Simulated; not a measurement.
# Timings for NaAuO2: PBE, HSE06 and more

The system is a crystal of composition NaAuO2. A run at the HSE06 level (8 atoms, 4×4×4 k mesh) finished in 2.1 min, on 4 threads of an Arm Neoverse V1. Every run below took under five minutes.

Cell: 8 atoms, space group Cmcm, edges of 5.891, 5.891 and 5.885 Å, angles of 90°, 90° and 144.9°, 14.67 Å³ per atom. Single points with forces, stress and bands on a path, run with an electronic-structure code. Settings: no spin polarisation. Hardware for each run: 4 threads of an Arm Neoverse V1.
- PBE (plane waves to 420 eV with PAW; 8×8×4 mesh): 7.9 s; gap 1.12 eV, pressure 4.0 GPa, largest force 0.271 eV/Å
- r²SCAN (plane waves to 500 eV with PAW; 8×8×4 mesh): 14 s; gap 1.48 eV, pressure 0.0 GPa, largest force 0.003 eV/Å
- HSE06 (plane waves to 420 eV with PAW; 4×4×4 mesh): 2.1 min; gap 2.81 eV, pressure −1.2 GPa, largest force 0.490 eV/Å
- PBE0 (plane waves to 420 eV with PAW; 4×4×4 mesh): 2.1 min; gap 3.57 eV, pressure −1.2 GPa, largest force 0.492 eV/Å

No ratio to PBE is drawn for r²SCAN, HSE06 or PBE0, since the runs differ in settings.

Starting cell: 8 atoms, space group Cmcm, edges of 5.965, 5.965 and 5.952 Å, angles of 90°, 90° and 143.1°, 15.91 Å³ per atom. Relaxation of cell and atoms, run with an electronic-structure code. Settings: plane waves to 500 eV with PAW; a 6×6×4 k mesh; no spin polarisation. r²SCAN took 38 s on 4 threads of an Arm Neoverse V1. Result: relaxed volume 14.67 Å³/atom, gap 1.48 eV.

The HSE06 run was launched with `dft run input.yaml --threads 4 --pin off --max-ram 5529MiB --backend cpu --events-out ev --progress --plain --runs-dir out`.

Each time is the wall time of a single run on a shared host, where other jobs can slow it. The program was a development build of December 2026, and later builds may differ in speed. Gaps are read on the k mesh, which can miss the band edges. The results hold for the settings shown, and need not be converged.
